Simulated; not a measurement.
What PBE and CCSD(T) cost for KNa8

KNa8 has 9 atoms, and is taken here with a charge of +1 and with spin multiplicity 1. A run at the CCSD(T)/def2-SVP level (144 basis functions) took 3.1 min, on 4 threads of an Arm Neoverse N1, building on an earlier run.

Neighbour distances: K–Na 3.79 to 4.58 Å, Na–Na 3.24 to 4.02 Å. Single points, run with an electronic-structure code. Settings: no search from other starts; started from an earlier run. Each one ran with 4 threads of an Arm Neoverse N1.

Method   Basis                      Energy (hartree)  Correlation energy (hartree)  HOMO–LUMO gap (eV)  Wall time  Notes
BLYP     def2-TZVP (289 functions)  −1898.18141       –                             1.01                14 s
PBE      def2-TZVP (289 functions)  −1897.06714       –                             1.04                16 s       also forces
r²SCAN   def2-TZVP (289 functions)  −1897.90488       –                             1.14                37 s
B3LYP    def2-TZVP (289 functions)  −1898.30425       –                             1.65                25 s
PBE0     def2-TZVP (289 functions)  −1897.22244       –                             1.84                35 s
CCSD(T)  def2-SVP (144 functions)   −1893.56697       −0.21441                      –                   3.1 min    13 frozen orbitals

No ratio to PBE/def2-TZVP is drawn for the higher levels, since the runs differ in settings.

The CCSD(T)/def2-SVP run was launched with:
    dft run in.yaml --threads 4 --pin off --events-out ev --progress --plain --max-ram 8704MiB

Times are wall-clock times, each measured once on a host shared with other jobs, which makes it rough. The times of the program are those of a development build of December 2026. The results hold for the settings shown, and need not be converged.
